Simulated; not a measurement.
# C4H6BNO: results and run times by method

C4H6BNO (SMILES Bn1ccc(O)c1) has 13 atoms, and is taken here as neutral and with spin multiplicity 1. A run at the CCSD(T)/def2-SVP level (128 basis functions) finished in 26 s, on 2 threads of an Intel Xeon Platinum 8259CL (Cascade Lake). Every run below took under a minute.

Neighbour distances include: C–O 1.34 Å, C–N 1.39 to 1.40 Å, C–C 1.36 to 1.44 Å, B–N 1.41 Å. Single points, run with an electronic-structure code. Each run used 2 threads of an Intel Xeon Platinum 8259CL (Cascade Lake).
- MP2 (def2-TZVPP, 301 functions; 7 frozen orbitals): 15 s; energy −310.24913 hartree, correlation energy −1.16980 hartree
- CCSD(T) (def2-SVP, 128 functions; 7 frozen orbitals): 26 s; energy −309.76049 hartree, correlation energy −1.03157 hartree

No ratio is drawn from the two times, since the runs differ in settings.

Another geometry was used too. Neighbour distances include: C–O 1.36 Å, C–N 1.38 to 1.39 Å, C–C 1.36 to 1.43 Å, B–N 1.41 Å. Single point, run with an electronic-structure code. Settings: def2-SVP (128 functions); no search from other starts. r²SCAN-D4 took 2.4 s on 2 threads of an Intel Xeon Platinum 8259CL (Cascade Lake). Result: energy −310.45220 hartree, HOMO–LUMO gap 3.50 eV.

The CCSD(T)/def2-SVP run was launched with `dft run input.yaml --threads 2 --pin off --max-ram 5220MiB --events-out events.jsonl --progress --plain --runs-dir runs`.

Times are wall-clock times, each measured once on a host shared with other jobs, which makes it rough. The program was a development build of December 2026, and later builds may differ in speed. Unless noted, its times include a search for a lower state from other starts. The results hold for the settings shown, and need not be converged.
